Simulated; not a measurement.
# B4O2 at 9 levels of theory: results, times and hardware

B4O2 has 6 atoms, and is taken here as neutral and with spin multiplicity 1. A run at the MP2/def2-QZVPPD level (378 basis functions) needed 24 s, on 4 threads of an Intel Xeon at 2.7 GHz.

Neighbour distances: B–O 1.20 Å, B–B 1.53 to 1.62 Å. Single points, computed with an electronic-structure code. Hardware for each run: 4 threads of an Intel Xeon at 2.7 GHz.

| Method | Basis | Energy (hartree) | Correlation energy (hartree) | Wall time | Notes |
| --- | --- | --- | --- | --- | --- |
| LDA | def2-TZVPPD | −247.72235 | – | 3.1 s |  |
| PBE-D4 | def2-TZVPPD | −249.59197 | – | 3.3 s |  |
| r²SCAN-D4 | def2-TZVPPD | −249.75605 | – | 4.6 s |  |
| B3LYP-D4 | def2-TZVPPD | −249.92456 | – | 5.5 s |  |
| PBE0-D4 | def2-SVPD (126 functions) | −249.32130 | – | 1.6 s |  |
| ωB97M-V | def2-TZVPPD | −249.82630 | – | 6.1 s |  |
| B2PLYP | def2-TZVPPD | −249.71646 | – | 6.1 s | 6 frozen orbitals |
| MP2 | def2-QZVPPD (378 functions) | −249.37980 | −0.84791 | 24 s | 6 frozen orbitals |
| CCSD(T) | def2-TZVPPD | −249.37261 | −0.85152 | 24 s | 6 frozen orbitals |

With matching settings and hardware, ωB97M-V/def2-TZVPPD took about 1.8 times as long as PBE-D4/def2-TZVPPD, B2PLYP/def2-TZVPPD about 1.8 times and CCSD(T)/def2-TZVPPD about 7.3 times. No ratio to PBE-D4/def2-TZVPPD is drawn for PBE0-D4/def2-SVPD or MP2/def2-QZVPPD, since the runs differ in settings.

The MP2/def2-QZVPPD run was launched with `dft run input.yaml --threads 4 --pin off --max-ram 10240MiB --backend cpu --events-out ev --progress --plain --runs-dir out`.

Each time is the wall time of a single run on a host shared with other jobs, which makes it rough. The program was a development build of December 2026, and later builds may differ in speed. Unless noted, its times include a search for a lower state from other starts. The results hold for the settings shown, and need not be converged.
